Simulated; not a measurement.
# How long does CCSD(T) take for C6H5FOS?

C6H5FOS (SMILES C#CC1SC=C(O)C1F) has 14 atoms, and is taken here as neutral and with spin multiplicity 1. A run at the CCSD(T)/def2-SVP level (155 basis functions) finished in 2.3 min, on 2 threads of an Intel Xeon at 2.5 GHz (Skylake/Cascade Lake). Every run below took under five minutes.

Neighbour distances include: C–S 1.78 to 1.88 Å, C–F 1.39 Å, C–O 1.35 Å, C–C 1.21 to 1.54 Å. Single points, run with an electronic-structure code. Each run used 2 threads of an Intel Xeon at 2.5 GHz (Skylake/Cascade Lake).
- MP2 (def2-TZVPP, 360 functions; 13 frozen orbitals): 58 s; energy −803.61060 hartree, correlation energy −1.59505 hartree
- CCSD(T) (def2-SVP, 155 functions; 13 frozen orbitals): 2.3 min; energy −802.77494 hartree, correlation energy −1.37315 hartree

No cost ratio is given, since the runs differ in settings.

Another geometry was used too. Neighbour distances include: C–S 1.75 to 1.86 Å, C–F 1.37 Å, C–O 1.35 Å, C–C 1.20 to 1.54 Å. Single point, run with an electronic-structure code. Settings: def2-SVP (155 functions); no search from other starts. r²SCAN-D4 took 6.0 s on 2 threads of an Intel Xeon at 2.5 GHz (Skylake/Cascade Lake). Result: energy −804.12304 hartree, HOMO–LUMO gap 4.05 eV.

The CCSD(T)/def2-SVP run was launched with `dft run input.yaml --threads 2 --pin off --max-ram 5220MiB --events-out events.jsonl --progress --plain --runs-dir runs`.

Each time is the wall time of a single run on a shared host, where other jobs can slow it. The program was a development build of December 2026, and later builds may differ in speed. Unless noted, its times include a search for a lower state from other starts. Results belong to these settings; their convergence is not shown here.
